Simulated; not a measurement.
# Lu2Cr2C3: results and run times by method

The system is a crystal of composition Lu2Cr2C3. A relaxation of cell and atoms at the r²SCAN level (7 atoms, 10×10×6 k mesh) needed 6.5 min, on 8 threads of an Intel Xeon Platinum 8488C (Sapphire Rapids).

Starting cell: 7 atoms, space group C2/m, edges of 5.467, 5.467 and 5.410 Å, angles of 105.5°, 105.5° and 35.2°, 12.80 Å³ per atom. Relaxations of cell and atoms, computed with an electronic-structure code. Further output: populations. Settings: a 10×10×6 k mesh; spin-polarised.

| Method | Basis | Relaxed volume (Å³/atom) | Gap (eV) | Net moment (μB) | Wall time | Hardware | Notes |
| --- | --- | --- | --- | --- | --- | --- | --- |
| PBE | PAW, 420 eV | 12.74 | none | 0.00 | 4.3 min | 8 threads, Arm Neoverse V1 |  |
| PBEsol | PAW, 420 eV | 12.31 | none | 0.00 | 2.7 min | 8 threads, Intel Xeon Platinum 8488C (Sapphire Rapids) | also fields on a grid |
| r²SCAN | PAW, 500 eV | 12.66 | none | 1.13 | 6.5 min | 8 threads, Intel Xeon Platinum 8488C (Sapphire Rapids) |  |

No ratio to PBE is drawn for r²SCAN, since the runs differ in hardware and settings.

The r²SCAN run was launched with `dft run input.yaml --threads 8 --pin off --max-ram 14336MiB --backend cpu --events-out ev --progress --plain --runs-dir out`.

Times are wall-clock times, each measured once on a shared host, where other jobs can slow it. The program was a development build of December 2026, and later builds may differ in speed. Some runs may not have reached the lowest state. Results belong to these settings; their convergence is not shown here.
